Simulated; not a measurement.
# What PBE and B3LYP cost for C2H7FN2O

C2H7FN2O (SMILES CNC(N)(O)F) has 13 atoms, and is taken here as neutral and with spin multiplicity 1. A geometry optimisation at the B3LYP-D4/def2-mTZVP level (140 basis functions) needed 49 s, on 2 threads of an Arm Neoverse V1. Every run below took under a minute.

Neighbour distances at the start include: C–F 1.33 Å, C–O 1.38 Å, C–N 1.39 to 1.49 Å, O–H 0.97 Å. Geometry optimisations, run with an electronic-structure code.

| Method | Basis | Energy (hartree) | Dipole (D) | Wall time | Hardware |
| --- | --- | --- | --- | --- | --- |
| PBE-D4 | cc-pVDZ (119 functions) | −364.61962 | 1.30 | 23 s | 2 threads, Intel Xeon Platinum 8488C (Sapphire Rapids) |
| B3LYP-D4 | def2-mTZVP (140 functions) | −365.14815 | 1.61 | 49 s | 2 threads, Arm Neoverse V1 |

No cost ratio is given, since the runs differ in hardware and settings.

The B3LYP-D4/def2-mTZVP run was launched with `dft run input.yaml --threads 2 --pin off --max-ram 3072MiB --backend cpu --events-out ev --progress --plain --runs-dir out`.

Each time is the wall time of a single run on a shared host, where other jobs can slow it. The program was a development build of December 2026, and later builds may differ in speed. Unless noted, its times include a search for a lower state from other starts. The results hold for the settings shown, and need not be converged.
